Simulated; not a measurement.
# Timings for CH2AlGaO: HF and r²SCAN

CH2AlGaO has 6 atoms, and is taken here as neutral and with spin multiplicity 1. A run at the r²SCAN-D4/def2-SVP level (88 basis functions) finished in 1.5 s, on 2 threads of an Arm Neoverse V1. Every run below took under ten seconds.

Neighbour distances include: Ga–O 2.08 Å, Ga–C 2.19 Å, Al–O 1.86 Å, Al–C 1.99 Å. Single points, run with an electronic-structure code. Hardware for each run: 2 threads of an Arm Neoverse V1.

| Method | Basis | Energy (hartree) | Wall time | Notes |
| --- | --- | --- | --- | --- |
| r²SCAN-D4 | def2-SVP (88 functions) | −2281.23670 | 1.5 s | no search from other starts |
| HF | STO-3G (39 functions) | −2252.18767 | 0.60 s |  |

No cost ratio is given, since the runs differ in settings.

The r²SCAN-D4/def2-SVP run was launched with `dft run input.yaml --threads 2 --pin off --max-ram 4350MiB --events-out events.jsonl --progress --plain --runs-dir runs`.

Times are wall-clock times, each measured once on a host shared with other jobs, which makes it rough. The program was a development build of December 2026, and later builds may differ in speed. Unless noted, its times include a search for a lower state from other starts. The results hold for the settings shown, and need not be converged.
